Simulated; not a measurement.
# The cost of calculations on TaTlO3

The system is a crystal of composition TaTlO3. A run at the r²SCAN level (5 atoms, 6×6×6 k mesh) finished in 36 s, on 2 threads of an Arm Neoverse N1. Every run below took under a minute.

Cell: 5 atoms, space group Pm-3m, edges of 4.083 Å, angles of 90°, 13.61 Å³ per atom. Single points with forces and stress, computed with an electronic-structure code. Settings: no spin polarisation.
- PBE (plane waves to 420 eV with PAW; 7×7×7 mesh): 0.80 s on 2 threads of an Intel Xeon Platinum 8581C (Emerald Rapids); gap 0.93 eV, pressure −0.7 GPa
- PBEsol (plane waves to 420 eV with PAW; 6×6×6 mesh; also Bader charges and fields on a grid): 39 s on 2 threads of an Arm Neoverse N1; gap 0.68 eV, pressure −6.9 GPa
- r²SCAN (plane waves to 500 eV with PAW; 6×6×6 mesh; also Bader charges and fields on a grid): 36 s on 2 threads of an Arm Neoverse N1; gap 0.99 eV, pressure −5.6 GPa

No ratio to PBE is drawn for r²SCAN, since the runs differ in hardware and settings.

The r²SCAN run was launched with `dft run input.yaml --threads 2 --pin off --max-ram 4096MiB --backend cpu --events-out ev --progress --plain --runs-dir out`.

Each time is the wall time of a single run on a shared host, where other jobs can slow it. The program was a development build of December 2026, and later builds may differ in speed. Gaps are read on the k mesh, which can miss the band edges. Results belong to these settings; their convergence is not shown here.
